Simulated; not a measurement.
# What HF and r²SCAN cost for In2SiNH2F

In2SiNH2F has 7 atoms, and is taken here as neutral and with spin multiplicity 1. A run at the r²SCAN-D4/def2-SVP level (108 basis functions) took 1.3 s, on 2 threads of an Intel Xeon 6975P-C (Granite Rapids). Every run below took under ten seconds.

Neighbour distances: In–F 2.11 Å, In–N 2.12 Å, Si–N 1.62 Å, Si–H 1.47 Å. No bond of normal length joins InF and InSiNH2, which come within 2.72 Å. Single points, run with an electronic-structure code. Hardware for each run: 2 threads of an Intel Xeon 6975P-C (Granite Rapids).
- r²SCAN-D4 (def2-SVP, 108 functions; no search from other starts; core potential): 1.3 s; energy −825.44212 hartree, HOMO–LUMO gap 3.05 eV
- HF (STO-3G, 75 functions): 1.2 s; energy −11804.15955 hartree

No ratio is drawn from the two times, since the runs differ in settings.

The r²SCAN-D4/def2-SVP run was launched with `dft run input.yaml --threads 2 --pin off --max-ram 4350MiB --events-out events.jsonl --progress --plain --runs-dir runs`.

Times are wall-clock times, each measured once on a host shared with other jobs, which makes it rough. The program was a development build of December 2026, and later builds may differ in speed. Unless noted, its times include a search for a lower state from other starts. The results hold for the settings shown, and need not be converged.
